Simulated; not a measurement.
# C3B: results and run times by method

C3B has 4 atoms, and is taken here with a charge of −1 and with spin multiplicity 3, which need not be its ground state. A run at the PBE0-D4/def2-TZVPD level (148 basis functions) took 4.0 s, on 4 threads of an Arm Neoverse V1. Every run below took under a minute.

Neighbour distances: C–C 1.30 to 1.32 Å, B–C 1.39 Å. Single points, computed with an electronic-structure code. Settings: def2-TZVPD (148 functions); unrestricted; no search from other starts. Hardware for each run: 4 threads of an Arm Neoverse V1.

| Method | Energy (hartree) | Wall time | Notes |
| --- | --- | --- | --- |
| PBE-D4 | −138.81480 | 5.5 s | started from an earlier run |
| r²SCAN-D4 | −138.91412 | 11 s | started from an earlier run |
| PBE0-D4 | −138.81578 | 4.0 s |  |

No ratio to PBE-D4 is drawn for r²SCAN-D4 or PBE0-D4, because of different settings or a start from an earlier run.

The PBE0-D4 run was launched with `dft run in.yaml --threads 4 --pin off --events-out ev --progress --plain --max-ram 3916MiB`.

Each time is the wall time of a single run on a host shared with other jobs, which makes it rough. The program was a development build of December 2026, and later builds may differ in speed. The results hold for the settings shown, and need not be converged.
